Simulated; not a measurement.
# What r²SCAN and CCSD(T) cost for C2H8Ge2

C2H8Ge2 (SMILES [GeH3][CH]=[CH][GeH3]) has 12 atoms, and is taken here as neutral and with spin multiplicity 1. A run at the CCSD(T)/def2-SVP level (132 basis functions) needed 27 s, on 2 threads of an Intel Xeon Platinum 8259CL (Cascade Lake).

Neighbour distances: Ge–C 1.96 Å, C–C 1.34 Å, Ge–H 1.54 Å, C–H 1.10 Å. Single points, computed with an electronic-structure code. Each run used 2 threads of an Intel Xeon Platinum 8259CL (Cascade Lake).

| Method | Basis | Energy (hartree) | Correlation energy (hartree) | Wall time | Notes |
| --- | --- | --- | --- | --- | --- |
| MP2 | def2-TZVPP (270 functions) | −4231.96781 | −0.85364 | 12 s | 20 frozen orbitals |
| CCSD(T) | def2-SVP (132 functions) | −4231.30392 | −0.80457 | 27 s | 20 frozen orbitals |

No cost ratio is given, since the runs differ in settings.

Another geometry was used too. Neighbour distances: Ge–C 1.95 Å, C–C 1.33 Å, Ge–H 1.49 Å, C–H 1.08 Å. Single point, run with an electronic-structure code. Settings: def2-SVP (132 functions); no search from other starts. r²SCAN-D4 took 2.4 s on 2 threads of an Intel Xeon Platinum 8259CL (Cascade Lake). Result: energy −4234.33476 hartree, HOMO–LUMO gap 5.70 eV.

The CCSD(T)/def2-SVP run was launched with `dft run input.yaml --threads 2 --pin off --max-ram 5220MiB --events-out events.jsonl --progress --plain --runs-dir runs`.

Times are wall-clock times, each measured once on a shared host, where other jobs can slow it. The program was a development build of December 2026, and later builds may differ in speed. Unless noted, its times include a search for a lower state from other starts. The results hold for the settings shown, and need not be converged.
